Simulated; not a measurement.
# C2HFZn: results and run times by method

C2HFZn has 5 atoms, and is taken here as neutral and with spin multiplicity 1. A run at the r²SCAN-D4/def2-SVP level (78 basis functions) finished in 1.9 s, on 1 thread of an Arm Neoverse V2. Every run below took under ten seconds.

Neighbour distances: Zn–C 2.24 Å, C–F 1.33 Å, C–C 1.23 Å, C–H 1.06 Å. Single points, computed with an electronic-structure code. Hardware for each run: 1 thread of an Arm Neoverse V2.
- r²SCAN-D4 (def2-SVP, 78 functions; no search from other starts): 1.9 s; energy −1955.41239 hartree
- HF (STO-3G, 34 functions): 2.0 s; energy −1930.44661 hartree

No ratio is drawn from the two times, since the runs differ in settings.

The r²SCAN-D4/def2-SVP run was launched with `dft run input.yaml --threads 1 --pin off --max-ram 2610MiB --events-out events.jsonl --progress --plain --runs-dir runs`.

Times are wall-clock times, each measured once on a shared host, where other jobs can slow it. The program was a development build of December 2026, and later builds may differ in speed. Unless noted, its times include a search for a lower state from other starts. The results hold for the settings shown, and need not be converged.
